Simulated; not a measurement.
# How long does HSE06 take for BSi22?

The system is a supercell of composition BSi22. A run at the HSE06 level (23 atoms, 1×1×1 shifted k mesh) took 14 s, on one NVIDIA H100 GPU and 4 threads of an AMD EPYC 7R13 (Zen 3). Every run below took under a minute.

Cell: 23 atoms, edges of 7.683, 7.683 and 11.525 Å, angles of 60°, 20.92 Å³ per atom. Single point with forces, populations and analysis of states, computed with an electronic-structure code. Settings: plane waves to 420 eV with PAW; a 1×1×1 shifted k mesh; spin-polarised; symmetry off. HSE06 took 14 s on one NVIDIA H100 GPU and 4 threads of an AMD EPYC 7R13 (Zen 3). Result: largest force 0.188 eV/Å.

At one k point in this cell, the results of HSE06 may be off.

Starting cell: 23 atoms, edges of 7.683, 7.683 and 11.525 Å, angles of 60°, 20.92 Å³ per atom. Its atoms' positions may differ from those above. Relaxation of the atoms, run with an electronic-structure code. Further output: populations. Settings: plane waves to 420 eV with PAW; a 1×1×1 shifted k mesh; spin-polarised; symmetry off. PBEsol took 19 s on one NVIDIA H100 GPU and 4 threads of an AMD EPYC 7R13 (Zen 3). Result: gap 0.48 eV, net moment 1.00 μB.

The HSE06 run was launched with `dft run in.yaml --threads 4 --pin off --max-ram 61750MiB --runs-dir r --events-out ev --progress --plain --backend cuda --devices 0, --max-vram 37GiB`.

Times are wall-clock times, each measured once on a host shared with other jobs, which makes it rough. Other jobs may have used the GPU too. The times of the program are those of a development build of December 2026. With spin, its times can include a search for a lower state. Gaps lie between the cell's highest filled and lowest empty level on the k mesh. The 1×1×1 mesh is coarse, and a denser one would cost more. The results hold for the settings shown, and need not be converged.
